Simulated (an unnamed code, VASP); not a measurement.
# BaAg2P2: results and run times by method

The system is a crystal of composition BaAg2P2. A run at the r²SCAN level (5 atoms, 8×8×8 k mesh) needed 6.3 min in VASP, with 1 MPI rank on an AMD EPYC (Zen 5).

Starting cell: 5 atoms, space group I4/mmm, edges of 6.295 Å, angles of 139.2°, 139.2° and 59°, 21.07 Å³ per atom. Relaxation of cell and atoms, computed with the unnamed code. Settings: plane waves to 420 eV with PAW; a 12×12×12 k mesh; no spin polarisation; PBEsol. Result: relaxed volume 20.36 Å³/atom, no gap.

Another cell: 5 atoms, space group I4/mmm, edges of 4.189, 4.189 and 7.396 Å, angles of 73.5°, 73.5° and 90°, 23.78 Å³ per atom. Single point with forces and stress, computed with VASP 6.6.1. Settings: plane waves to 550 eV with PAW (Ag, Ba_sv, P); an 8×8×8 k mesh; no spin polarisation. r²SCAN took 6.3 min with 1 MPI rank on an AMD EPYC (Zen 5). Result: no gap, pressure −0.8 GPa, largest force 0.633 eV/Å.

The forces show that the atoms are well away from equilibrium. The time of r²SCAN includes a first step with PBE, which took 1.8 min.

Each step of the r²SCAN run was launched with `mpirun -np 1 vasp_std > vasp.out`.

Each time is the wall time of a single run on a host shared with other jobs, which makes it rough. The unnamed code was a development build of December 2026. Results belong to these settings; their convergence is not shown here.
